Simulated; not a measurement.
How long does r²SCAN take for GeSi2NH?

GeSi2NH (SMILES N1=[Si]2[GeH]=[Si]12) has 5 atoms, and is taken here as neutral and with spin multiplicity 1. A run at the r²SCAN-D4/def2-SVP level (87 basis functions) needed 1.2 s, on 2 threads of an Intel Xeon Platinum 8375C (Ice Lake).

Neighbour distances: Ge–Si 2.58 Å, Si–Si 2.52 Å, Si–N 1.70 Å, Ge–H 1.71 Å. Single points, run with an electronic-structure code. Each one ran with 2 threads of an Intel Xeon Platinum 8375C (Ice Lake).

Method     Basis                    Energy (hartree)  HOMO–LUMO gap (eV)  Wall time  Notes
r²SCAN-D4  def2-SVP (87 functions)  −2710.70496       1.04                1.2 s      no search from other starts
HF         STO-3G (42 functions)    −2677.12704       –                   0.30 s

No cost ratio is given, since the runs differ in settings.

The r²SCAN-D4/def2-SVP run was launched with:
    dft run input.yaml --threads 2 --pin off --max-ram 4350MiB --events-out events.jsonl --progress --plain --runs-dir runs

Each time is the wall time of a single run on a shared host, where other jobs can slow it. The program was a development build of December 2026, and later builds may differ in speed. Unless noted, its times include a search for a lower state from other starts. Results belong to these settings; their convergence is not shown here.
